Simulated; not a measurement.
# The cost of calculations on La2Al3Sn

The system is a crystal of composition La2Al3Sn. A relaxation of cell and atoms at the r²SCAN level (6 atoms, 8×8×4 k mesh) needed 19 s, on 8 threads of an Intel Xeon 6975P-C (Granite Rapids). Every run below took under a minute.

Starting cell: 6 atoms, space group Pmm2, edges of 4.504, 4.510 and 7.826 Å, angles of 90°, 26.49 Å³ per atom. Relaxations of cell and atoms, run with an electronic-structure code. Settings: an 8×8×4 k mesh; no spin polarisation.
- PBE (plane waves to 420 eV with PAW): 30 s on 8 threads of an Arm Neoverse V2; relaxed volume 26.16 Å³/atom, no gap
- PBEsol (plane waves to 420 eV with PAW): 38 s on 8 threads of an Arm Neoverse V1; relaxed volume 25.22 Å³/atom, no gap
- r²SCAN (plane waves to 500 eV with PAW): 19 s on 8 threads of an Intel Xeon 6975P-C (Granite Rapids); relaxed volume 26.27 Å³/atom, no gap

No ratio to PBE is drawn for r²SCAN, since the runs differ in hardware and settings.

The r²SCAN run was launched with `dft run input.yaml --threads 8 --pin off --max-ram 14336MiB --backend cpu --events-out ev --progress --plain --runs-dir out`.

Each time is the wall time of a single run on a host shared with other jobs, which makes it rough. The program was a development build of December 2026, and later builds may differ in speed. The results hold for the settings shown, and need not be converged.
